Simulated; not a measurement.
# What B3LYP and PBE0 cost for Si2NH6SCl

Si2NH6SCl (SMILES N[Si]([SiH3])(S)Cl) has 11 atoms, and is taken here as neutral and with spin multiplicity 1. A geometry optimisation at the PBE0-D4/6-31G* level (103 basis functions) took 2.2 min, on 2 threads of an Arm Neoverse V2. Every run below took under five minutes.

Neighbour distances at the start include: Si–Cl 2.06 Å, Si–S 2.07 Å, Si–Si 2.29 Å, Si–N 1.65 Å. Geometry optimisations, computed with an electronic-structure code.

| Method | Basis | Energy (hartree) | Dipole (D) | Wall time | Hardware | Notes |
| --- | --- | --- | --- | --- | --- | --- |
| B3LYP-D4 | STO-3G (47 functions) | −1478.99399 | 2.10 | 89 s | 1 thread, Arm Neoverse V1 | no search from other starts |
| PBE0-D4 | 6-31G* (103 functions) | −1495.18565 | 1.66 | 2.2 min | 2 threads, Arm Neoverse V2 |  |

No ratio is drawn from the two times, since the runs differ in hardware and settings.

The PBE0-D4/6-31G* run was launched with `dft run input.yaml --threads 2 --pin off --max-ram 3072MiB --backend cpu --events-out ev --progress --plain --runs-dir out`.

Each time is the wall time of a single run on a host shared with other jobs, which makes it rough. The times of the program are those of a development build of December 2026. Unless noted, its times include a search for a lower state from other starts. Results belong to these settings; their convergence is not shown here.
